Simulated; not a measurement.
# LiSbH2 at 2 levels of theory: results, times and hardware

LiSbH2 has 4 atoms, and is taken here as neutral and with spin multiplicity 3, which need not be its ground state. A run at the CCSD(T)/def2-TZVPP level (97 basis functions) finished in 21 s, on 1 thread of an Intel Xeon 6975P-C (Granite Rapids). Every run below took under a minute.

Neighbour distances: Li–Sb 2.78 Å, Sb–H 1.78 Å, Li–H 1.64 to 1.84 Å. Single points, run with an electronic-structure code. Settings: unrestricted; core potential. Each one ran with 1 thread of an Intel Xeon 6975P-C (Granite Rapids).

| Method | Basis | Energy (hartree) | Correlation energy (hartree) | Dipole (D) | Wall time | Notes |
| --- | --- | --- | --- | --- | --- | --- |
| PBE0 | def2-TZVPD (91 functions) | −248.89248 | – | 4.01 | 2.2 s | also forces |
| CCSD(T) | def2-TZVPP (97 functions) | −248.22600 | −0.40161 | – | 21 s | 4 frozen orbitals |

No cost ratio is given, since the runs differ in settings.

The CCSD(T)/def2-TZVPP run was launched with `dft run input.yaml --threads 1 --pin off --max-ram 2610MiB --events-out events.jsonl --progress --plain --runs-dir runs`.

Each time is the wall time of a single run on a host shared with other jobs, which makes it rough. The times of the program are those of a development build of December 2026. Unless noted, its times include a search for a lower state from other starts. The results hold for the settings shown, and need not be converged.
